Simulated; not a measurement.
# AlGe7O16 at 2 levels of theory: results, times and hardware

The system is a supercell of composition AlGe7O16 with a charge of −1 per cell. A run at the PBE0 level (24 atoms, 1×1×1 shifted k mesh) needed 10 s, on 8 threads of an Arm Neoverse V2, building on an earlier run. Every run below took under a minute.

Cell: 24 atoms, edges of 6.347, 6.347 and 5.811 Å, angles of 90°, 9.75 Å³ per atom. Single points with forces, run with an electronic-structure code. Settings: plane waves to 420 eV with PAW (an earlier set); a 1×1×1 shifted k mesh; no spin polarisation. Hardware for each run: 8 threads of an Arm Neoverse V2.
- PBE: 1.4 s; gap 3.46 eV, largest force 1.008 eV/Å
- PBE0 (started from an earlier run): 10 s; gap 6.23 eV, largest force 1.063 eV/Å

No cost ratio is given, since the runs differ in settings. From PBE to PBE0 the gap goes from 3.46 to 6.23 eV. The forces show that the atoms are well away from equilibrium.

The PBE0 run was launched with `dft run input.yaml --threads 8 --pin off --max-ram 18841MiB --backend cpu --events-out ev --progress --plain --runs-dir out`.

Each time is the wall time of a single run on a shared host, where other jobs can slow it. The times of the program are those of a development build of December 2026. Gaps lie between the cell's highest filled and lowest empty level on the k mesh. The 1×1×1 mesh is coarse, and a denser one would cost more. Results belong to these settings; their convergence is not shown here.
